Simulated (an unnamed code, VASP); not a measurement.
Li2TlH3: results and run times by method

The system is a crystal of composition Li2TlH3. A relaxation of cell and atoms at the r²SCAN+rVV10 level (6 atoms, 12×12×4 k mesh) needed 72 min in VASP, with 1 MPI rank on an Intel Xeon.

Starting cell: 6 atoms, space group P-3m1, edges of 3.143, 3.143 and 8.258 Å, angles of 90°, 90° and 120°, 11.78 Å³ per atom. Relaxation of cell and atoms, run with VASP 6.6.1. Settings: plane waves to 830 eV with PAW (H, Li_sv, Tl_d); a 12×12×4 k mesh; no spin polarisation. r²SCAN+rVV10 took 72 min with 1 MPI rank on an Intel Xeon. Result: relaxed volume 12.13 Å³/atom, no gap.

The time of r²SCAN+rVV10 includes a first relaxation with PBE, which took 7.9 min.

Starting cell: 12 atoms, space group P1, edges of 3.160, 6.245 and 8.424 Å, angles of 90.2°, 89.8° and 119.4°, 12.07 Å³ per atom. Relaxation of cell and atoms, run with the unnamed code. Further output: fields on a grid. Settings: plane waves to 420 eV with PAW; a 6×6×2 k mesh; no spin polarisation; PBEsol. Result: relaxed volume 12.44 Å³/atom, gap 0.93 eV.

Each step of the r²SCAN+rVV10 run was launched with:
    mpirun -np 1 vasp_std > vasp.out

Each time is the wall time of a single run on a host shared with other jobs, which makes it rough. Gaps are read on the k mesh, which can miss the band edges. The results hold for the settings shown, and need not be converged.
